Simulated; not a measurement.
# What PBE and HSE06 cost for In16GeP15

The system is a supercell of composition In16GeP15 with a charge of −1 per cell. A run at the HSE06 level (32 atoms, 1×1×1 shifted k mesh) finished in 72 s, on 8 threads of an Arm Neoverse V1, building on an earlier run.

Cell: 32 atoms, edges of 10.233 Å, angles of 109.5°, 25.78 Å³ per atom. Single points with forces, run with an electronic-structure code. Settings: a 1×1×1 shifted k mesh; no spin polarisation. Each one ran with 8 threads of an Arm Neoverse V1.

| Method | Basis | Gap (eV) | Largest force (eV/Å) | Wall time | Notes |
| --- | --- | --- | --- | --- | --- |
| LDA | PAW (an earlier set), 420 eV | 1.62 | 0.056 | 7.7 s |  |
| PBE | PAW (an earlier set), 550 eV | 1.78 | 0.015 | 9.8 s |  |
| r²SCAN | PAW (an earlier set), 500 eV | 2.13 | 0.086 | 11 s |  |
| HSE06 | PAW (an earlier set), 420 eV | – | 0.036 | 72 s | started from an earlier run; also populations and analysis of states |

No ratio to PBE is drawn for r²SCAN or HSE06, since the runs differ in settings. At one k point in this cell, the results of HSE06 may be off.

The HSE06 run was launched with `dft run input.yaml --threads 8 --pin off --max-ram 19783MiB --backend cpu --events-out ev --progress --plain --runs-dir out`.

Each time is the wall time of a single run on a shared host, where other jobs can slow it. The program was a development build of December 2026, and later builds may differ in speed. Gaps lie between the cell's highest filled and lowest empty level on the k mesh. The 1×1×1 mesh is coarse, and a denser one would cost more. The results hold for the settings shown, and need not be converged.
